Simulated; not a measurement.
The cost of calculations on CuSiNH2OF2

CuSiNH2OF2 has 8 atoms, and is taken here as neutral and with spin multiplicity 1. A run at the CCSD(T)/def2-SVP level (115 basis functions) needed 22 s, on 2 threads of an Intel Xeon 6975P-C (Granite Rapids). Every run below took under a minute.

Neighbour distances include: Cu–Si 2.55 Å, Cu–O 1.98 Å, Cu–N 2.13 Å, Si–F 1.62 Å. Single points, run with an electronic-structure code. Hardware for each run: 2 threads of an Intel Xeon 6975P-C (Granite Rapids).

Method   Basis                       Energy (hartree)  Correlation energy (hartree)  HOMO–LUMO gap (eV)  Dipole (D)  Wall time  Notes
PBE0     def2-SVPD (163 functions)   −2259.85177       –                             4.27                6.39        5.4 s      also forces
MP2      def2-TZVPP (258 functions)  −2259.54911       −1.91919                      –                   –           6.9 s      14 frozen orbitals
CCSD(T)  def2-SVP (115 functions)    −2258.06539       −1.20594                      –                   –           22 s       14 frozen orbitals

No ratio to PBE0/def2-SVPD is drawn for MP2/def2-TZVPP or CCSD(T)/def2-SVP, since the runs differ in settings.

Another geometry was used too. Neighbour distances include: Cu–Si 2.57 Å, Cu–O 1.93 Å, Cu–N 2.12 Å, Si–F 1.60 Å. Single point, run with an electronic-structure code. Settings: def2-SVP (115 functions); no search from other starts. r²SCAN-D4 took 1.4 s on 2 threads of an Intel Xeon 6975P-C (Granite Rapids). Result: energy −2260.31344 hartree, HOMO–LUMO gap 1.63 eV.

The CCSD(T)/def2-SVP run was launched with:
    dft run input.yaml --threads 2 --pin off --max-ram 4350MiB --events-out events.jsonl --progress --plain --runs-dir runs

Times are wall-clock times, each measured once on a shared host, where other jobs can slow it. The times of the program are those of a development build of December 2026. Unless noted, its times include a search for a lower state from other starts. The results hold for the settings shown, and need not be converged.
